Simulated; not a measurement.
# BSi2PH8: results and run times by method

BSi2PH8 (SMILES [SiH3][PH+]1[BH2-][SiH2]1) has 12 atoms, and is taken here as neutral and with spin multiplicity 1. A run at the r²SCAN-D4/def2-SVP level (108 basis functions) took 1.0 s, on 2 threads of an Intel Xeon 6975P-C (Granite Rapids). Every run below took under ten seconds.

Neighbour distances include: Si–P 2.23 to 2.48 Å, B–P 2.06 Å, B–Si 1.94 Å, P–H 1.39 Å. Single points, run with an electronic-structure code. Each run used 2 threads of an Intel Xeon 6975P-C (Granite Rapids).
- r²SCAN-D4 (def2-SVP, 108 functions; no search from other starts): 1.0 s; energy −949.54109 hartree, HOMO–LUMO gap 3.41 eV
- HF (STO-3G, 40 functions): 0.12 s; energy −937.11245 hartree

No ratio is drawn from the two times, since the runs differ in settings.

The r²SCAN-D4/def2-SVP run was launched with `dft run input.yaml --threads 2 --pin off --max-ram 4350MiB --events-out events.jsonl --progress --plain --runs-dir runs`.

Each time is the wall time of a single run on a shared host, where other jobs can slow it. The times of the program are those of a development build of December 2026. Unless noted, its times include a search for a lower state from other starts. The results hold for the settings shown, and need not be converged.
